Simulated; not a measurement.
# C2H4ClNO2 at 11 levels of theory: results, times and hardware

C2H4ClNO2 (SMILES N=C(Cl)OCO) has 10 atoms, and is taken here as neutral and with spin multiplicity 1. A run at the CCSD(T)/def2-TZVPP level (253 basis functions) needed 3.4 min, on 4 threads of an Arm Neoverse V1.

Neighbour distances include: C–Cl 1.73 Å, C–O 1.33 to 1.43 Å, C–N 1.25 Å, O–H 0.96 Å. Single points, run with an electronic-structure code. Hardware for each run: 4 threads of an Arm Neoverse V1.

| Method | Basis | Energy (hartree) | Correlation energy (hartree) | HOMO–LUMO gap (eV) | Dipole (D) | Wall time | Notes |
| --- | --- | --- | --- | --- | --- | --- | --- |
| BLYP-D4 | def2-TZVPP (253 functions) | −744.07558 | – | 5.97 | – | 2.1 s |  |
| revPBE-D4 | def2-TZVPP (253 functions) | −743.98644 | – | 6.02 | – | 2.1 s |  |
| B97M-V | def2-TZVPP (253 functions) | −743.95463 | – | 6.86 | – | 8.5 s |  |
| r²SCAN-D4 | def2-TZVPP (253 functions) | −743.95413 | – | 6.57 | 3.14 | 4.9 s | also forces |
| BHLYP-D4 | def2-TZVPP (253 functions) | −743.97725 | – | 10.82 | – | 3.3 s |  |
| HSE06-D4 | def2-TZVPP (253 functions) | −743.64965 | – | 7.79 | – | 3.3 s |  |
| PBE0-D4 | def2-TZVPP (253 functions) | −743.67118 | – | 8.58 | – | 3.0 s |  |
| B2PLYP | def2-TZVPP (253 functions) | −743.79266 | – | – | – | 6.0 s | 10 frozen orbitals |
| MP2 | def2-QZVPP (475 functions) | −743.14848 | −1.28073 | – | – | 22 s | 10 frozen orbitals |
| RPA@PBE | def2-TZVPP (253 functions) | −743.62249 | −1.85317 | – | – | 5.5 s | 10 frozen orbitals |
| CCSD(T) | def2-TZVPP (253 functions) | −743.11146 | −1.26933 | – | – | 3.4 min | 10 frozen orbitals |

At the same numerical settings on the same kind of machine, B2PLYP/def2-TZVPP took about 2.8 times as long as BLYP-D4/def2-TZVPP, RPA@PBE/def2-TZVPP about 2.6 times and CCSD(T)/def2-TZVPP about 94 times. No ratio to BLYP-D4/def2-TZVPP is drawn for r²SCAN-D4/def2-TZVPP or MP2/def2-QZVPP, since the runs differ in settings.

The CCSD(T)/def2-TZVPP run was launched with `dft run in.yaml --threads 4 --pin off --events-out ev --progress --plain --max-ram 10444MiB`.

Times are wall-clock times, each measured once on a shared host, where other jobs can slow it. The times of the program are those of a development build of December 2026. Unless noted, its times include a search for a lower state from other starts. The results hold for the settings shown, and need not be converged.
